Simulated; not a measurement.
# Timings for GaBSiHO: HF and r²SCAN

GaBSiHO has 5 atoms, and is taken here with a charge of +1 and with spin multiplicity 3, which need not be its ground state. A run at the r²SCAN-D4/def2-SVP level (83 basis functions) took 11 s, on 1 thread of an AMD EPYC (Zen 3). Every run below took under a minute.

Neighbour distances: Ga–Si 2.75 Å, B–O 1.20 Å, B–H 1.14 Å. No bond of normal length joins BHO and GaSi, which come within 2.36 Å. Single points, run with an electronic-structure code. Settings: unrestricted. Each run used 1 thread of an AMD EPYC (Zen 3).
- r²SCAN-D4 (def2-SVP, 83 functions; no search from other starts): 11 s; energy −2314.22154 hartree
- HF (STO-3G, 38 functions): 24 s; energy −2285.20718 hartree

No cost ratio is given, since the runs differ in settings. ⟨S²⟩ of the unrestricted determinant reaches 3.03, against 2.00 for a pure spin state.

The r²SCAN-D4/def2-SVP run was launched with `dft run input.yaml --threads 1 --pin off --max-ram 2610MiB --events-out events.jsonl --progress --plain --runs-dir runs`.

Times are wall-clock times, each measured once on a shared host, where other jobs can slow it. The program was a development build of December 2026, and later builds may differ in speed. Unless noted, its times include a search for a lower state from other starts. Results belong to these settings; their convergence is not shown here.
